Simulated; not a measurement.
# Timings for C8H18W: PBE, RPA@PBE and more

C8H18W has 27 atoms, and is taken here as neutral and with spin multiplicity 1. A run at the RPA@PBE/def2-SVP level (234 basis functions) needed 16 s, on 4 threads of an Arm Neoverse V2, building on an earlier run.

Neighbour distances: W–C 1.77 to 2.12 Å, C–C 1.49 to 1.55 Å, C–H 1.11 to 1.12 Å. Single points, computed with an electronic-structure code. Settings: no search from other starts; core potential; started from an earlier run. Each one ran with 4 threads of an Arm Neoverse V2.

| Method | Basis | Energy (hartree) | Correlation energy (hartree) | HOMO–LUMO gap (eV) | Dipole (D) | Wall time | Notes |
| --- | --- | --- | --- | --- | --- | --- | --- |
| PBE-D4 | def2-SVP (234 functions) | −382.12031 | – | 3.26 | – | 4.3 s |  |
| r²SCAN-D4 | def2-TZVP (396 functions) | −382.70381 | – | 3.48 | 0.73 | 18 s | also forces |
| HF | def2-TZVP (396 functions) | −379.83059 | – | 10.87 | – | 10 s |  |
| PBE0-D4 | def2-SVP (234 functions) | −382.11631 | – | 5.17 | – | 7.0 s |  |
| MP2 | def2-SVP (234 functions) | −381.03469 | −1.56245 | – | – | 8.0 s | 8 frozen orbitals |
| RPA@PBE | def2-SVP (234 functions) | −381.83693 | −2.45084 | – | – | 16 s | 8 frozen orbitals |

No ratio to PBE-D4/def2-SVP is drawn for the higher levels, because of different settings or a start from an earlier run.

The RPA@PBE/def2-SVP run was launched with `dft run in.yaml --threads 4 --pin off --events-out ev --progress --plain --max-ram 6963MiB`.

Times are wall-clock times, each measured once on a host shared with other jobs, which makes it rough. The times of the program are those of a development build of December 2026. The results hold for the settings shown, and need not be converged.
